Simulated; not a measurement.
# Timings for Ca32O31: PBEsol and HSE06

The system is a supercell of composition Ca32O31 with a charge of −1 per cell. A run at the HSE06 level (63 atoms, 1×1×1 shifted k mesh) finished in 44 s, on one NVIDIA GB300 GPU and 8 threads of an Arm Neoverse V2. Every run below took under a minute.

Cell: 63 atoms, edges of 9.535 Å, angles of 90°, 13.76 Å³ per atom. Single point with forces, populations and analysis of states, run with an electronic-structure code. Settings: plane waves to 420 eV with PAW; a 1×1×1 shifted k mesh; spin-polarised; symmetry off. HSE06 took 44 s on one NVIDIA GB300 GPU and 8 threads of an Arm Neoverse V2. Result: gap 0.35 eV, largest force 0.064 eV/Å, net moment 1.00 μB.

At one k point in this cell, the results of HSE06 may be off.

Starting cell: 63 atoms, edges of 9.535 Å, angles of 90°, 13.76 Å³ per atom. Its atoms' positions may differ from those above. Relaxation of the atoms, run with an electronic-structure code. Further output: populations. Settings: plane waves to 420 eV with PAW; a 1×1×1 shifted k mesh; spin-polarised; symmetry off. PBEsol took 5.7 s on one NVIDIA GB300 GPU and 8 threads of an Arm Neoverse V2. Result: gap 0.07 eV, net moment 0.99 μB.

The HSE06 run was launched with `dft run in.yaml --threads 8 --pin off --max-ram 118750MiB --runs-dir r --events-out ev --progress --plain --backend cuda --devices 0,`.

Times are wall-clock times, each measured once on a shared host, where other jobs can slow it. Other jobs may have used the GPU too. The times of the program are those of a development build of December 2026. With spin, its times can include a search for a lower state. Gaps lie between the cell's highest filled and lowest empty level on the k mesh. Results belong to these settings; their convergence is not shown here.
